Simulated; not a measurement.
What PBE and CCSD(T) cost for GaH2Cl

GaH2Cl has 4 atoms, and is taken here as neutral and with spin multiplicity 1. A run at the CCSD(T)/def2-TZVPP level (118 basis functions) needed 7.0 s, on 2 threads of an Arm Neoverse V1. Every run below took under ten seconds.

Neighbour distances: Ga–H 1.68 Å, Cl–H 1.28 Å. No bond of normal length joins GaH and HCl, which come within 2.96 Å. Single points, computed with an electronic-structure code. Each run used 2 threads of an Arm Neoverse V1.

Method     Basis                       Energy (hartree)  Correlation energy (hartree)  HOMO–LUMO gap (eV)  Wall time  Notes
BLYP-D4    def2-TZVPP (118 functions)  −2386.31541       –                             –                   0.95 s
PBE-D4     def2-TZVPP (118 functions)  −2385.75679       –                             –                   0.85 s
B97M-V     def2-TZVPP (118 functions)  −2385.74995       –                             –                   4.0 s
r²SCAN-D4  def2-TZVPP (118 functions)  −2386.18973       –                             –                   2.2 s
B3LYP-D4   def2-TZVPP (118 functions)  −2386.31629       –                             –                   1.1 s
PBE0-D4    def2-TZVPP (118 functions)  −2385.83090       –                             4.23                1.1 s
ωB97M-V    def2-TZVPP (118 functions)  −2386.10463       –                             –                   4.4 s
PBE-QIDH   def2-TZVPP (118 functions)  −2385.40235       –                             –                   2.1 s      14 frozen orbitals
MP2        def2-QZVPP (219 functions)  −2384.63402       −0.68386                      –                   5.5 s      14 frozen orbitals
RPA@PBE    def2-TZVPP (118 functions)  −2384.54893       −0.68944                      –                   1.6 s      14 frozen orbitals
CCSD(T)    def2-TZVPP (118 functions)  −2384.35644       −0.45948                      –                   7.0 s      14 frozen orbitals

At the same numerical settings on the same kind of machine, PBE-QIDH/def2-TZVPP took about 0.53 times as long as B97M-V/def2-TZVPP, RPA@PBE/def2-TZVPP about 0.41 times and CCSD(T)/def2-TZVPP about 1.7 times. A ratio under one can come from fewer iterations or a quieter host. No ratio to B97M-V/def2-TZVPP is drawn for MP2/def2-QZVPP, since the runs differ in settings.

The CCSD(T)/def2-TZVPP run was launched with:
    dft run in.yaml --threads 2 --pin off --events-out ev --progress --plain --max-ram 4352MiB

Each time is the wall time of a single run on a host shared with other jobs, which makes it rough. The program was a development build of December 2026, and later builds may differ in speed. Unless noted, its times include a search for a lower state from other starts. The results hold for the settings shown, and need not be converged.
